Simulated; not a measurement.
# C2STe at 3 levels of theory: results, times and hardware

C2STe (SMILES S=C=C=[Te]) has 4 atoms, and is taken here as neutral and with spin multiplicity 1. A run at the CCSD(T)/def2-TZVPP level (154 basis functions) finished in 1.7 min, on 1 thread of an Intel Xeon at 2.5 GHz (Skylake/Cascade Lake). Every run below took under five minutes.

Neighbour distances: C–Te 1.94 Å, C–S 1.59 Å, C–C 1.28 Å. Single points, computed with an electronic-structure code. Settings: core potential. Each run used 1 thread of an Intel Xeon at 2.5 GHz (Skylake/Cascade Lake).

| Method | Basis | Energy (hartree) | Correlation energy (hartree) | HOMO–LUMO gap (eV) | Dipole (D) | Wall time | Notes |
| --- | --- | --- | --- | --- | --- | --- | --- |
| PBE0 | def2-TZVPD (179 functions) | −742.14669 | – | 1.15 | 1.49 | 35 s | also forces |
| CCSD(T) | def2-TZVPP (154 functions) | −741.15042 | −0.96114 | – | – | 1.7 min | 11 frozen orbitals |

No cost ratio is given, since the runs differ in settings.

Another geometry was used too. Neighbour distances: C–Te 1.95 Å, C–S 1.59 Å, C–C 1.25 Å. Single point, run with an electronic-structure code. Settings: def2-SVP (72 functions); no search from other starts; core potential. r²SCAN-D4 took 30 s on 1 thread of an Intel Xeon at 2.5 GHz (Skylake/Cascade Lake). Result: energy −742.17241 hartree.

The CCSD(T)/def2-TZVPP run was launched with `dft run input.yaml --threads 1 --pin off --max-ram 2610MiB --events-out events.jsonl --progress --plain --runs-dir runs`.

Each time is the wall time of a single run on a host shared with other jobs, which makes it rough. The times of the program are those of a development build of December 2026. Unless noted, its times include a search for a lower state from other starts. The results hold for the settings shown, and need not be converged.
